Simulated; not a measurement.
# The cost of calculations on AlH4

AlH4 has 5 atoms, and is taken here with a charge of +1 and with spin multiplicity 1. A run at the CCSDT(Q)/aug-cc-pVDZ level (63 basis functions) took 6.5 s, on one NVIDIA H100 GPU and 2 threads of an AMD EPYC 7R13 (Zen 3). Every run below took under a minute.

Neighbour distances: Al–H 1.66 Å. Single points, computed with an electronic-structure code.

| Method | Basis | Energy (hartree) | Correlation energy (hartree) | Wall time | Hardware | Notes |
| --- | --- | --- | --- | --- | --- | --- |
| BLYP | cc-pVDZ (38 functions) | −244.32326 | – | 3.8 s | 1 thread, Arm Neoverse V2 | unrestricted |
| PBE | cc-pVDZ (38 functions) | −244.17967 | – | 4.2 s | 1 thread, Arm Neoverse V2 | unrestricted |
| B97M-V | cc-pVDZ (38 functions) | −244.26293 | – | 17 s | 1 thread, Arm Neoverse V2 | unrestricted |
| r²SCAN | cc-pVDZ (38 functions) | −244.30011 | – | 6.0 s | 1 thread, Arm Neoverse V2 | unrestricted; also forces |
| HF | cc-pVDZ (38 functions) | −243.76782 | – | 0.33 s | 1 thread, Arm Neoverse V2 | unrestricted |
| B3LYP | cc-pVDZ (38 functions) | −244.35390 | – | 2.6 s | 1 thread, Arm Neoverse V2 | unrestricted |
| PBE0 | cc-pVDZ (38 functions) | −244.20552 | – | 2.9 s | 1 thread, Arm Neoverse V2 | unrestricted; also forces |
| ωB97M-V | cc-pVDZ (38 functions) | −244.28055 | – | 11 s | 1 thread, Arm Neoverse V2 | unrestricted; also forces |
| B2PLYP | cc-pVDZ (38 functions) | −244.19350 | – | 3.0 s | 1 thread, Arm Neoverse V2 | 5 frozen orbitals; unrestricted |
| MP2 | cc-pVDZ (38 functions) | −243.77634 | −0.12837 | 0.24 s | 1 thread, Arm Neoverse V2 | 5 frozen orbitals |
| RPA@PBE | cc-pVDZ (38 functions) | −243.94521 | −0.19163 | 4.4 s | 1 thread, Arm Neoverse V2 | 5 frozen orbitals; unrestricted |
| CCSD(T) | cc-pVDZ (38 functions) | −243.85877 | −0.09094 | 1.6 s | 1 thread, Arm Neoverse V2 | 5 frozen orbitals; unrestricted; also forces |
| CCSD(T) | cc-pVTZ (90 functions) | −243.88882 | −0.10511 | 17 s | 1 thread, AMD EPYC 7R13 (Zen 3) | 5 frozen orbitals; unrestricted; also forces |
| CCSDT(Q) | cc-pVDZ (38 functions) | −243.85952 | −0.09170 | 6.0 s | 1 thread, Arm Neoverse V2 | 5 frozen orbitals; unrestricted |
| CCSDT(Q) | aug-cc-pVDZ (63 functions) | −243.86542 | −0.09548 | 6.5 s | 1 × NVIDIA H100 + 2 threads, AMD EPYC 7R13 (Zen 3) | 5 frozen orbitals; unrestricted |

No ratio to PBE/cc-pVDZ is drawn for the higher levels, because of different hardware or settings or searches for a lower state. ⟨S²⟩ of the unrestricted determinant reaches 1.07, against 0.00 for a pure spin state. CCSDT(Q)/cc-pVDZ lies 0.75 millihartree below CCSD(T)/cc-pVDZ.

The CCSDT(Q)/aug-cc-pVDZ run was launched with `dft run in.yaml --threads 2 --pin off --events-out ev --progress --plain --max-ram 49920MiB --backend cuda --devices 0, --max-vram 37GiB`.

Each time is the wall time of a single run on a host shared with other jobs, which makes it rough. Other jobs may have used the GPU too. The program was a development build of December 2026, and later builds may differ in speed. Unless noted, its times include a search for a lower state from other starts. The results hold for the settings shown, and need not be converged.
